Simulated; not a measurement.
# Timings for CH5FN2Si: BLYP and revPBE0

CH5FN2Si (SMILES N[Si]1(F)CN1) has 10 atoms, and is taken here as neutral and with spin multiplicity 3, which need not be its ground state. A run at the revPBE0-D4/aug-cc-pVDZ level (164 basis functions) took 11 s, on 4 threads of an Intel Xeon 6975P-C (Granite Rapids). Every run below took under a minute.

Neighbour distances include: Si–F 1.59 Å, Si–N 1.66 to 1.68 Å, Si–C 1.82 Å, C–N 1.52 Å. Single points, computed with an electronic-structure code. Settings: unrestricted. Hardware for each run: 4 threads of an Intel Xeon 6975P-C (Granite Rapids).

| Method | Basis | Energy (hartree) | Dipole (D) | Wall time | Notes |
| --- | --- | --- | --- | --- | --- |
| BLYP-D3(BJ)-ATM | x2c-TZVPPall (236 functions) | −540.67817 | – | 12 s |  |
| revPBE0-D4 | aug-cc-pVDZ (164 functions) | −539.68468 | 2.44 | 11 s | also forces |

No cost ratio is given, since the runs differ in settings.

The revPBE0-D4/aug-cc-pVDZ run was launched with `dft run in.yaml --threads 4 --pin off --events-out ev --progress --plain --max-ram 10444MiB`.

Each time is the wall time of a single run on a host shared with other jobs, which makes it rough. The program was a development build of December 2026, and later builds may differ in speed. Unless noted, its times include a search for a lower state from other starts. Results belong to these settings; their convergence is not shown here.
